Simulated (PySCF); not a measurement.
# The cost of calculations on C7H10O

C7H10O (SMILES C#CC(=O)C(C)(C)C) has 18 atoms, and is taken here as neutral and with spin multiplicity 1. A TDDFT calculation at the PBE0/def2-SVPD level (243 basis functions) needed 48 s in PySCF, on 1 thread of an Arm Neoverse V2. Every run below took under five minutes.

Neighbour distances: C–O 1.21 Å, C–C 1.20 to 1.53 Å, C–H 1.05 to 1.09 Å. TDDFT calculations with polarisability, computed with PySCF 2.14.0 (with in-house routines). Settings: def2-SVPD (243 functions); density fitting.

| Method | Lowest singlet excitation (eV) | HOMO–LUMO gap (eV) | Wall time | Hardware | Notes |
| --- | --- | --- | --- | --- | --- |
| BLYP | 3.53 | 3.35 | 1.9 min | 1 thread, Intel Xeon at 2.7 GHz | 6 singlets and 5 triplets; also fields on a grid |
| PBE0 | 3.85 | 5.93 | 48 s | 1 thread, Arm Neoverse V2 | 6 singlets and 2 triplets |

No cost ratio is given, since the runs differ in hardware and settings.

Each time is the wall time of a single run on a shared host, where other jobs can slow it. The results hold for the settings shown, and need not be converged.
